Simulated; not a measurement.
# NiO2 at 9 levels of theory: results, times and hardware

NiO2 has 3 atoms, and is taken here with a charge of −1 and with spin multiplicity 2. A run at the CCSD(T)/def2-TZVPPD level (147 basis functions) needed 54 s, on 4 threads of an Arm Neoverse V2, building on an earlier run. Every run below took under a minute.

Neighbour distances: Ni–O 1.64 to 1.72 Å. Single points, run with an electronic-structure code. Settings: unrestricted; no search from other starts. Each run used 4 threads of an Arm Neoverse V2.

| Method | Basis | Energy (hartree) | Correlation energy (hartree) | Wall time | Notes |
| --- | --- | --- | --- | --- | --- |
| PBE-D4 | def2-TZVPD (128 functions) | −1658.49572 | – | 7.0 s | started from an earlier run |
| r²SCAN-D4 | def2-TZVPD (128 functions) | −1658.77315 | – | 17 s | started from an earlier run |
| HF | 6-31G (45 functions) | −1656.22870 | – | 0.60 s |  |
| r²SCAN0-D4 | def2-TZVPD (128 functions) | −1658.65766 | – | 44 s | started from an earlier run |
| ωB97M-V | def2-TZVPD (128 functions) | −1658.69652 | – | 40 s | started from an earlier run |
| ωB97X-V | def2-TZVPD (128 functions) | −1658.60959 | – | 30 s | started from an earlier run |
| MP2 | def2-TZVPD (128 functions) | −1657.62244 | −1.05046 | 6.0 s | 7 frozen orbitals; started from an earlier run |
| RPA@PBE | def2-TZVPD (128 functions) | −1658.04691 | −1.76101 | 6.5 s | 7 frozen orbitals; started from an earlier run |
| CCSD(T) | def2-TZVPPD (147 functions) | −1657.80481 | −1.22772 | 54 s | 7 frozen orbitals; started from an earlier run |

No ratio to PBE-D4/def2-TZVPD is drawn for the higher levels, because of different settings or a start from an earlier run. The highest filled level lies above zero in at least one run, where the extra charge is then held only by the finite basis. ⟨S²⟩ of the unrestricted determinant reaches 1.75, against 0.75 for a pure spin state. The T1 diagnostic reaches 0.085, so coupled cluster is less dependable here than usual.

The CCSD(T)/def2-TZVPPD run was launched with `dft run in.yaml --threads 4 --pin off --events-out ev --progress --plain --max-ram 3916MiB`.

Times are wall-clock times, each measured once on a shared host, where other jobs can slow it. The times of the program are those of a development build of December 2026. The results hold for the settings shown, and need not be converged.
